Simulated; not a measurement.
# The cost of calculations on Mg3CdS4

The system is a crystal of composition Mg3CdS4. A run at the r²SCAN level (8 atoms, 6×6×6 k mesh) took 19 s, on 2 threads of an Arm Neoverse V2. Every run below took under a minute.

Cell: 8 atoms, space group I-42m, edges of 6.995 Å, angles of 131.8°, 131.8° and 70.6°, 23.31 Å³ per atom. Single points with forces and stress, run with an electronic-structure code. Settings: a 6×6×6 k mesh; no spin polarisation. Each one ran with 2 threads of an Arm Neoverse V2.
- PBE (plane waves to 420 eV with PAW; also bands on a path): 11 s; gap 2.76 eV, pressure 1.2 GPa, largest force 0.019 eV/Å
- r²SCAN (plane waves to 500 eV with PAW): 19 s; gap 3.34 eV, pressure 0.0 GPa, largest force 0.003 eV/Å

No ratio is drawn from the two times, since the runs differ in settings.

The r²SCAN run was launched with `dft run input.yaml --threads 2 --pin off --max-ram 3686MiB --backend cpu --events-out ev --progress --plain --runs-dir out`.

Times are wall-clock times, each measured once on a shared host, where other jobs can slow it. The times of the program are those of a development build of December 2026. Gaps are read on the k mesh, which can miss the band edges. Results belong to these settings; their convergence is not shown here.
